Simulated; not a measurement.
# Timings for C7H6N2: r²SCAN, CCSD(T) and more

C7H6N2 (SMILES C#Cc1cnn(C=C)c1) has 15 atoms, and is taken here as neutral and with spin multiplicity 1. A run at the CCSD(T)/def2-SVP level (156 basis functions) finished in 4.3 min, on 2 threads of an AMD EPYC (Zen 3).

Neighbour distances: N–N 1.34 Å, C–N 1.32 to 1.40 Å, C–C 1.21 to 1.43 Å, C–H 1.07 to 1.09 Å. Single points, computed with an electronic-structure code. Hardware for each run: 2 threads of an AMD EPYC (Zen 3).
- MP2 (def2-TZVPP, 363 functions; 9 frozen orbitals): 68 s; energy −378.97643 hartree, correlation energy −1.48796 hartree
- CCSD(T) (def2-SVP, 156 functions; 9 frozen orbitals): 4.3 min; energy −378.39270 hartree, correlation energy −1.32478 hartree

No ratio is drawn from the two times, since the runs differ in settings.

Another geometry was used too. Neighbour distances: N–N 1.34 Å, C–N 1.31 to 1.38 Å, C–C 1.20 to 1.42 Å, C–H 1.05 to 1.08 Å. Single point, computed with an electronic-structure code. Settings: def2-SVP (156 functions); no search from other starts. r²SCAN-D4 took 8.1 s on 2 threads of an AMD EPYC (Zen 3). Result: energy −379.24630 hartree, HOMO–LUMO gap 4.02 eV.

The CCSD(T)/def2-SVP run was launched with `dft run input.yaml --threads 2 --pin off --max-ram 5220MiB --events-out events.jsonl --progress --plain --runs-dir runs`.

Each time is the wall time of a single run on a shared host, where other jobs can slow it. The program was a development build of December 2026, and later builds may differ in speed. Unless noted, its times include a search for a lower state from other starts. Results belong to these settings; their convergence is not shown here.
